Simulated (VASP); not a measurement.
CsLi2GaN2: results and run times by method

The system is a crystal of composition CsLi2GaN2. A run at the r²SCAN level (6 atoms, 12×12×6 k mesh) needed 24 min in VASP, with 1 MPI rank on an AMD EPYC (Zen 5).

Cell: 6 atoms, space group P-3m1, edges of 3.497, 3.497 and 7.666 Å, angles of 90°, 90° and 120°, 13.53 Å³ per atom. Single points with forces and stress, run with VASP 6.6.1. Settings: a 12×12×6 k mesh; no spin polarisation.

Method  Basis                                Gap (eV)  Pressure (GPa)  Largest force (eV/Å)  Wall time  Hardware
PBE     PAW (Cs_sv, Ga_d, Li_sv, N), 750 eV  0.28      0.2             0.006                 4.8 min    1 MPI rank, Intel Xeon
r²SCAN  PAW (Cs_sv, Ga_d, Li_sv, N), 830 eV  0.54      −2.2            0.162                 24 min     1 MPI rank, AMD EPYC (Zen 5)

No cost ratio is given, since the runs differ in hardware and settings. The time of r²SCAN includes a first step with PBE, which took 5.9 min.

Each step of the r²SCAN run was launched with:
    mpirun -np 1 vasp_std > vasp.out

Times are wall-clock times, each measured once on a host shared with other jobs, which makes it rough. Gaps are read on the k mesh, which can miss the band edges. The results hold for the settings shown, and need not be converged.
